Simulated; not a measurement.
# What HF and r²SCAN cost for Si2TeClF

Si2TeClF (SMILES F[Si](=[Te])[Si]Cl) has 5 atoms, and is taken here as neutral and with spin multiplicity 1. A run at the r²SCAN-D4/def2-SVP level (94 basis functions) finished in 3.9 s, on 1 thread of an AMD EPYC 7R43 (Zen 3). Every run below took under ten seconds.

Neighbour distances: Si–Te 2.36 Å, Si–Cl 2.09 Å, Si–Si 2.27 Å, Si–F 1.65 Å. Single points, run with an electronic-structure code. Hardware for each run: 1 thread of an AMD EPYC 7R43 (Zen 3).

| Method | Basis | Energy (hartree) | HOMO–LUMO gap (eV) | Wall time | Notes |
| --- | --- | --- | --- | --- | --- |
| r²SCAN-D4 | def2-SVP (94 functions) | −1406.68674 | 0.86 | 3.9 s | no search from other starts; core potential |
| HF | STO-3G (59 functions) | −7670.98313 | – | 1.3 s |  |

No cost ratio is given, since the runs differ in settings.

The r²SCAN-D4/def2-SVP run was launched with `dft run input.yaml --threads 1 --pin off --max-ram 2610MiB --events-out events.jsonl --progress --plain --runs-dir runs`.

Each time is the wall time of a single run on a host shared with other jobs, which makes it rough. The program was a development build of December 2026, and later builds may differ in speed. Unless noted, its times include a search for a lower state from other starts. The results hold for the settings shown, and need not be converged.
